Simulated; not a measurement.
# Timings for CaCd3: PBE and r²SCAN

The system is a crystal of composition CaCd3. A relaxation of cell and atoms at the r²SCAN level (8 atoms, 6×6×8 k mesh) took 1.8 min, on 1 thread of a virtual AMD Turin (Zen 5). Every run below took under five minutes.

Starting cell: 8 atoms, space group P6_3/mmc, edges of 6.703, 6.703 and 4.999 Å, angles of 90°, 90° and 120°, 24.32 Å³ per atom. Relaxations of cell and atoms, computed with an electronic-structure code. Further output: fields on a grid. Settings: a 6×6×8 k mesh; no spin polarisation.

| Method | Basis | Relaxed volume (Å³/atom) | Gap (eV) | Wall time | Hardware |
| --- | --- | --- | --- | --- | --- |
| PBE | PAW, 420 eV | 25.08 | none | 3.0 min | 1 thread, Arm Neoverse V2 |
| r²SCAN | PAW, 500 eV | 24.22 | none | 1.8 min | 1 thread, virtual AMD Turin (Zen 5) |

No ratio is drawn from the two times, since the runs differ in hardware and settings.

The r²SCAN run was launched with `dft run input.yaml --threads 1 --pin off --max-ram 3072MiB --backend cpu --events-out ev --progress --plain --runs-dir out`.

Times are wall-clock times, each measured once on a host shared with other jobs, which makes it rough. The times of the program are those of a development build of December 2026. The results hold for the settings shown, and need not be converged.
